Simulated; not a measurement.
# How long does CCSD(T) take for NaNO2?

NaNO2 (SMILES O=[N+]1[O][Na-]1) has 4 atoms, and is taken here as neutral and with spin multiplicity 1. A run at the CCSD(T)/def2-TZVPP level (125 basis functions) finished in 9.0 s, on 2 threads of an Intel Xeon at 2.7 GHz. Every run below took under ten seconds.

Neighbour distances: Na–O 2.14 Å, Na–N 2.24 Å, N–O 1.21 to 1.29 Å. Single points, computed with an electronic-structure code. Each run used 2 threads of an Intel Xeon at 2.7 GHz.
- PBE0 (def2-TZVPD, 152 functions; also forces): 2.4 s; energy −367.21752 hartree, HOMO–LUMO gap 4.05 eV, dipole 9.42 D
- CCSD(T) (def2-TZVPP, 125 functions; 4 frozen orbitals): 9.0 s; energy −366.92601 hartree, correlation energy −0.88270 hartree

No ratio is drawn from the two times, since the runs differ in settings.

The CCSD(T)/def2-TZVPP run was launched with `dft run input.yaml --threads 2 --pin off --max-ram 4350MiB --events-out events.jsonl --progress --plain --runs-dir runs`.

Times are wall-clock times, each measured once on a host shared with other jobs, which makes it rough. The program was a development build of December 2026, and later builds may differ in speed. Unless noted, its times include a search for a lower state from other starts. The results hold for the settings shown, and need not be converged.
